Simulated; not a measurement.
# The cost of calculations on CH4SZn

CH4SZn has 7 atoms, and is taken here with a charge of +1 and with spin multiplicity 2. A run at the CCSD(T)/cc-pVDZ level (95 basis functions) needed 3.5 min, on 1 thread of an Arm Neoverse V2.

Neighbour distances: Zn–S 2.18 Å, Zn–C 1.93 Å, S–H 1.34 Å, C–H 1.09 Å. Single points, run with an electronic-structure code. Settings: unrestricted. Hardware for each run: 1 thread of an Arm Neoverse V2.
- BLYP (cc-pVDZ, 95 functions): 39 s; energy −2217.88896 hartree
- PBE (cc-pVDZ, 95 functions): 38 s; energy −2217.33241 hartree
- HF (cc-pVDZ, 95 functions): 16 s; energy −2215.29749 hartree
- B3LYP (6-31G*, 78 functions): 32 s; energy −2217.50725 hartree
- MP2 (cc-pVDZ, 95 functions; 11 frozen orbitals): 14 s; energy −2216.19583 hartree, correlation energy −0.89834 hartree
- CCSD(T) (cc-pVDZ, 95 functions; 11 frozen orbitals): 3.5 min; energy −2216.17577 hartree, correlation energy −0.87829 hartree

No ratio to PBE/cc-pVDZ is drawn for B3LYP/6-31G*, MP2/cc-pVDZ or CCSD(T)/cc-pVDZ, because of different settings or searches for a lower state. MP2/cc-pVDZ gives 102 % of the correlation energy of CCSD(T)/cc-pVDZ.

The CCSD(T)/cc-pVDZ run was launched with `dft run input.yaml --threads 1 --pin off --max-ram 2610MiB --events-out events.jsonl --progress --plain --runs-dir runs`.

Times are wall-clock times, each measured once on a host shared with other jobs, which makes it rough. The program was a development build of December 2026, and later builds may differ in speed. Unless noted, its times include a search for a lower state from other starts. Results belong to these settings; their convergence is not shown here.
